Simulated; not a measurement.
# Timings for CH7Si2: PBE, CCSD(T) and more

CH7Si2 has 10 atoms, and is taken here as neutral and with spin multiplicity 2. A run at the CCSD(T)/def2-SVP level (85 basis functions) needed 7.5 s, on 1 thread of an AMD EPYC 9R14 (Zen 4). Every run below took under ten seconds.

Neighbour distances: Si–C 1.86 Å, Si–H 1.49 to 1.50 Å, C–H 1.10 Å. Single points, computed with an electronic-structure code. Settings: def2-SVP (85 functions); unrestricted. Hardware for each run: 1 thread of an AMD EPYC 9R14 (Zen 4).

| Method | Energy (hartree) | Correlation energy (hartree) | Wall time | Notes |
| --- | --- | --- | --- | --- |
| BLYP | −620.96850 | – | 2.0 s |  |
| PBE | −620.64205 | – | 2.1 s |  |
| r²SCAN | −620.93945 | – | 4.2 s |  |
| HF | −619.55364 | – | 0.93 s |  |
| B3LYP | −621.06621 | – | 2.6 s |  |
| PBE0-D4 | −620.72401 | – | 2.8 s |  |
| ωB97M-V | −620.92760 | – | 9.6 s |  |
| B2PLYP | −620.70323 | – | 2.8 s | 11 frozen orbitals |
| MP2 | −619.87187 | −0.31822 | 0.91 s | 11 frozen orbitals |
| RPA@PBE | −620.15674 | −0.63955 | 2.6 s | 11 frozen orbitals |
| CCSD(T) | −619.94300 | −0.38936 | 7.5 s | 11 frozen orbitals |

No ratio to PBE is drawn for the higher levels, because of different settings or searches for a lower state. MP2 gives 82 % of the correlation energy of CCSD(T).

The CCSD(T) run was launched with `dft run molecule.yaml --threads 1 --pin off --max-ram 3480MiB --events-out events.jsonl --progress --plain --runs-dir runs`.

Times are wall-clock times, each measured once on a host shared with other jobs, which makes it rough. The program was a development build of December 2026, and later builds may differ in speed. Unless noted, its times include a search for a lower state from other starts. The results hold for the settings shown, and need not be converged.
